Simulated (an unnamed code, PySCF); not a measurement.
# C4H6FN3: results and run times by method

C4H6FN3 (SMILES Cc1nn(C)nc1F) has 14 atoms, and is taken here as neutral and with spin multiplicity 1. An NMR calculation at the PBE0/pcSseg-1 level (166 basis functions) took 13 s in PySCF, on 1 thread of an AMD EPYC 9R14 (Zen 4).

Neighbour distances include: C–F 1.31 Å, N–N 1.31 to 1.32 Å, C–N 1.32 to 1.44 Å, C–C 1.41 to 1.49 Å. NMR calculations, run with PySCF 2.14.0 (with in-house routines). Settings: pcSseg-1 (166 functions); density fitting. Each run used 1 thread of an AMD EPYC 9R14 (Zen 4).
- PBE: 24 s; mean C shielding 94.2 ppm, mean H shielding 28.21 ppm, HOMO–LUMO gap 4.87 eV
- PBE0 (continuum solvent, tetrahydrofuran): 13 s; mean C shielding 97.4 ppm, mean H shielding 28.08 ppm, HOMO–LUMO gap 6.93 eV

No cost ratio is given, since the runs differ in settings.

Another geometry was used too. Neighbour distances include: C–F 1.33 Å, N–N 1.31 Å, C–N 1.32 to 1.43 Å, C–C 1.40 to 1.48 Å. Single point, computed with the unnamed code. Settings: def2-SVP (142 functions); no search from other starts; r²SCAN-D4 on 4 threads of an Arm Neoverse V2. Result: energy −419.56821 hartree.

The r²SCAN-D4/def2-SVP run was launched with `dft run input.yaml --threads 4 --pin off --max-ram 7830MiB --events-out events.jsonl --progress --plain --runs-dir runs`.

Times are wall-clock times, each measured once on a shared host, where other jobs can slow it. The unnamed code was a development build of December 2026. Results belong to these settings; their convergence is not shown here.
